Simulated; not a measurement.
# B64GeN63: results and run times by method

The system is a supercell of composition B64GeN63 with a charge of +1 per cell. A run at the HSE06 level (128 atoms, 1×1×1 shifted k mesh) needed 18 s, on one NVIDIA H100 GPU and 4 threads of an AMD EPYC 7R13 (Zen 3), building on an earlier run. Every run below took under a minute.

Cell: 128 atoms, edges of 10.251 Å, angles of 60°, 5.95 Å³ per atom. Single points with forces, run with an electronic-structure code. Settings: a 1×1×1 shifted k mesh; no spin polarisation. Hardware for each run: one NVIDIA H100 GPU and 4 threads of an AMD EPYC 7R13 (Zen 3).
- PBE (plane waves to 420 eV with PAW (an earlier set); started from an earlier run): 2.1 s; gap 0.62 eV, largest force 0.009 eV/Å
- r²SCAN (plane waves to 500 eV with PAW (an earlier set)): 2.9 s; gap 0.80 eV, largest force 0.363 eV/Å
- HSE06 (plane waves to 420 eV with PAW (an earlier set); started from an earlier run; also populations and analysis of states): 18 s; gap 1.54 eV, largest force 0.698 eV/Å

No ratio to PBE is drawn for r²SCAN or HSE06, since the runs differ in settings. From PBE to HSE06 the gap goes from 0.62 to 1.54 eV.

Each time is the wall time of a single run on a shared host, where other jobs can slow it. Other jobs may have used the GPU too. The program was a development build of December 2026, and later builds may differ in speed. Gaps lie between the cell's highest filled and lowest empty level on the k mesh. The 1×1×1 mesh is coarse, and a denser one would cost more. Results belong to these settings; their convergence is not shown here.
